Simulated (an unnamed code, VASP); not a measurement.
# What PBE and r²SCAN cost for Ti3Ga

The system is a crystal of composition Ti3Ga. A run at the r²SCAN level (4 atoms, 10×10×10 k mesh) needed 26 s in the unnamed code, on 1 thread of an Intel Xeon at 2.5 GHz (Skylake/Cascade Lake).

Cell: 4 atoms, space group Pm-3m, edges of 4.023 Å, angles of 90°, 16.27 Å³ per atom. Single points with forces and stress, run with the unnamed code. Settings: a 10×10×10 k mesh; no spin polarisation. Hardware for each run: 1 thread of an Intel Xeon at 2.5 GHz (Skylake/Cascade Lake).
- PBE (plane waves to 420 eV with PAW; also bands on a path, DOS, Bader charges, populations and fields on a grid): 61 s; no gap, pressure 0.0 GPa
- r²SCAN (plane waves to 500 eV with PAW): 26 s; no gap, pressure −1.5 GPa

No cost ratio is given, since the runs differ in settings.

Starting cell: 4 atoms, space group Pm-3m, edges of 4.400 Å, angles of 90°, 21.30 Å³ per atom. Relaxations of cell and atoms, computed with VASP 6.6.1. Settings: no spin polarisation.
- PBEsol (plane waves to 500 eV with PAW (Ga_d, Ti_sv); 5×5×5 mesh): relaxed volume 27.23 Å³/atom, no gap
- r²SCAN (plane waves to 550 eV with PAW (Ga_d, Ti_sv); 6×6×6 mesh): relaxed volume 27.76 Å³/atom, no gap

The r²SCAN (unnamed code) run was launched with `dft run input.yaml --threads 1 --pin off --max-ram 2560MiB --backend cpu --events-out ev --progress --plain --runs-dir out`.

Each time is the wall time of a single run on a shared host, where other jobs can slow it. The times of the unnamed code are those of a development build of December 2026. The results hold for the settings shown, and need not be converged.
